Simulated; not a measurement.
# The cost of calculations on AlSiH2TeF

AlSiH2TeF has 6 atoms, and is taken here as neutral and with spin multiplicity 1. A run at the r²SCAN-D4/def2-SVP level (86 basis functions) took 4.5 s, on 1 thread of an Intel Xeon at 2.5 GHz (Skylake/Cascade Lake). Every run below took under ten seconds.

Neighbour distances: Si–Te 2.39 Å, Al–Te 2.71 Å, Al–F 1.67 Å, Al–H 1.55 Å. Single points, computed with an electronic-structure code. Each one ran with 1 thread of an Intel Xeon at 2.5 GHz (Skylake/Cascade Lake).

| Method | Basis | Energy (hartree) | Wall time | Notes |
| --- | --- | --- | --- | --- |
| r²SCAN-D4 | def2-SVP (86 functions) | −900.80247 | 4.5 s | no search from other starts; core potential |
| HF | STO-3G (52 functions) | −7170.96417 | 1.9 s |  |

No ratio is drawn from the two times, since the runs differ in settings.

The r²SCAN-D4/def2-SVP run was launched with `dft run input.yaml --threads 1 --pin off --max-ram 2610MiB --events-out events.jsonl --progress --plain --runs-dir runs`.

Times are wall-clock times, each measured once on a shared host, where other jobs can slow it. The program was a development build of December 2026, and later builds may differ in speed. Unless noted, its times include a search for a lower state from other starts. The results hold for the settings shown, and need not be converged.
